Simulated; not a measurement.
# InSiPH3: results and run times by method

InSiPH3 (SMILES [SiH2][In+][PH-]) has 6 atoms, and is taken here as neutral and with spin multiplicity 2. A run at the r²SCAN-D4/def2-SVP level (77 basis functions) needed 6.3 s, on 1 thread of an Arm Neoverse V1.

Neighbour distances: In–P 2.54 Å, In–Si 2.70 Å, P–H 1.41 Å, Si–H 1.51 to 1.52 Å. Single points, run with an electronic-structure code. Settings: unrestricted. Each one ran with 1 thread of an Arm Neoverse V1.

| Method | Basis | Energy (hartree) | Wall time | Notes |
| --- | --- | --- | --- | --- |
| r²SCAN-D4 | def2-SVP (77 functions) | −822.52315 | 6.3 s | no search from other starts; core potential |
| HF | STO-3G (48 functions) | −6307.01918 | 9.6 s |  |

No ratio is drawn from the two times, since the runs differ in settings. ⟨S²⟩ of the unrestricted determinant reaches 1.57, against 0.75 for a pure spin state.

The r²SCAN-D4/def2-SVP run was launched with `dft run input.yaml --threads 1 --pin off --max-ram 2610MiB --events-out events.jsonl --progress --plain --runs-dir runs`.

Times are wall-clock times, each measured once on a host shared with other jobs, which makes it rough. The times of the program are those of a development build of December 2026. Unless noted, its times include a search for a lower state from other starts. Results belong to these settings; their convergence is not shown here.
